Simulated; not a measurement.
# The cost of calculations on C3H10GeN2

C3H10GeN2 (SMILES C[NH][GeH2][CH2]C=N) has 16 atoms, and is taken here as neutral and with spin multiplicity 1. A run at the CCSD(T)/def2-SVP level (152 basis functions) needed 41 s, on 4 threads of an Arm Neoverse V1. Every run below took under a minute.

Neighbour distances include: Ge–N 1.84 Å, Ge–C 2.00 Å, C–N 1.27 to 1.45 Å, C–C 1.50 Å. Single points, computed with an electronic-structure code. Each run used 4 threads of an Arm Neoverse V1.
- MP2 (def2-TZVPP, 343 functions; 14 frozen orbitals): 9.6 s; energy −2304.94923 hartree, correlation energy −1.18852 hartree
- CCSD(T) (def2-SVP, 152 functions; 14 frozen orbitals): 41 s; energy −2304.31502 hartree, correlation energy −1.07818 hartree

No cost ratio is given, since the runs differ in settings.

Another geometry was used too. Neighbour distances include: Ge–N 1.81 Å, Ge–C 1.99 Å, C–N 1.25 to 1.45 Å, C–C 1.49 Å. Single point, run with an electronic-structure code. Settings: def2-SVP (152 functions); no search from other starts. r²SCAN-D4 took 2.1 s on 4 threads of an Arm Neoverse V1. Result: energy −2306.24160 hartree.

The CCSD(T)/def2-SVP run was launched with `dft run input.yaml --threads 4 --pin off --max-ram 7830MiB --events-out events.jsonl --progress --plain --runs-dir runs`.

Times are wall-clock times, each measured once on a shared host, where other jobs can slow it. The program was a development build of December 2026, and later builds may differ in speed. Unless noted, its times include a search for a lower state from other starts. The results hold for the settings shown, and need not be converged.
